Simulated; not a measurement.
# CH3OSSi: results and run times by method

CH3OSSi (SMILES [SiH2+]OC=S) has 7 atoms, and is taken here with a charge of +1 and with spin multiplicity 1. A run at the r²SCAN-D4/def2-SVP level (79 basis functions) finished in 1.1 s, on 1 thread of an Intel Xeon Platinum 8488C (Sapphire Rapids).

Neighbour distances include: C–S 1.60 Å, Si–O 1.57 Å, C–O 1.37 Å, Si–H 1.44 to 1.45 Å. Single points, computed with an electronic-structure code. Hardware for each run: 1 thread of an Intel Xeon Platinum 8488C (Sapphire Rapids).

| Method | Basis | Energy (hartree) | Wall time | Notes |
| --- | --- | --- | --- | --- |
| r²SCAN-D4 | def2-SVP (79 functions) | −802.07030 | 1.1 s | no search from other starts |
| HF | STO-3G (31 functions) | −791.52252 | 0.14 s |  |

No ratio is drawn from the two times, since the runs differ in settings.

The r²SCAN-D4/def2-SVP run was launched with `dft run input.yaml --threads 1 --pin off --max-ram 2610MiB --events-out events.jsonl --progress --plain --runs-dir runs`.

Each time is the wall time of a single run on a shared host, where other jobs can slow it. The times of the program are those of a development build of December 2026. Unless noted, its times include a search for a lower state from other starts. The results hold for the settings shown, and need not be converged.
